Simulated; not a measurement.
What BLYP and CCSD(T) cost for C2H9GaSi

C2H9GaSi (SMILES C[SiH2][CH2][GaH2]) has 13 atoms, and is taken here as neutral and with spin multiplicity 1. A run at the CCSD(T)/def2-TZVPP level (278 basis functions) took 5.3 min, on 4 threads of an Arm Neoverse V1. Every run below took under ten minutes.

Neighbour distances include: Ga–C 1.96 Å, Si–C 1.87 Å, Ga–H 1.57 Å, Si–H 1.49 Å. Single points, computed with an electronic-structure code. Each one ran with 4 threads of an Arm Neoverse V1.

Method      Basis                       Energy (hartree)  Correlation energy (hartree)  HOMO–LUMO gap (eV)  Dipole (D)  Wall time  Notes
BLYP-D4     def2-TZVPP (278 functions)  −2296.03537       –                             4.31                –           3.8 s
revPBE-D4   def2-TZVPP (278 functions)  −2295.80974       –                             4.48                –           3.7 s
B97M-V      def2-TZVPP (278 functions)  −2295.57579       –                             4.79                –           14 s
r²SCAN-D4   def2-TZVPP (278 functions)  −2295.92305       –                             4.92                1.51        8.0 s      also forces
HSE06-D4    def2-TZVPP (278 functions)  −2295.52527       –                             5.61                –           8.0 s
PBE0-D4     def2-TZVPP (278 functions)  −2295.53891       –                             6.37                –           7.0 s
r²SCAN0-D4  def2-TZVPP (278 functions)  −2295.88939       –                             6.70                –           13 s
PBE-QIDH    def2-TZVPP (278 functions)  −2295.10072       –                             –                   –           11 s       16 frozen orbitals
MP2         def2-QZVPP (543 functions)  −2294.25091       −0.99983                      –                   –           56 s       16 frozen orbitals
RPA@PBE     def2-TZVPP (278 functions)  −2294.37917       −1.24629                      –                   –           7.5 s      16 frozen orbitals
CCSD(T)     def2-TZVPP (278 functions)  −2293.99599       −0.79843                      –                   –           5.3 min    16 frozen orbitals

At the same numerical settings on the same kind of machine, PBE-QIDH/def2-TZVPP took about 2.7 times as long as BLYP-D4/def2-TZVPP, RPA@PBE/def2-TZVPP about 2.0 times and CCSD(T)/def2-TZVPP about 82 times. No ratio to BLYP-D4/def2-TZVPP is drawn for r²SCAN-D4/def2-TZVPP or MP2/def2-QZVPP, since the runs differ in settings.

The CCSD(T)/def2-TZVPP run was launched with:
    dft run in.yaml --threads 4 --pin off --events-out ev --progress --plain --max-ram 10444MiB

Times are wall-clock times, each measured once on a shared host, where other jobs can slow it. The program was a development build of December 2026, and later builds may differ in speed. Unless noted, its times include a search for a lower state from other starts. The results hold for the settings shown, and need not be converged.
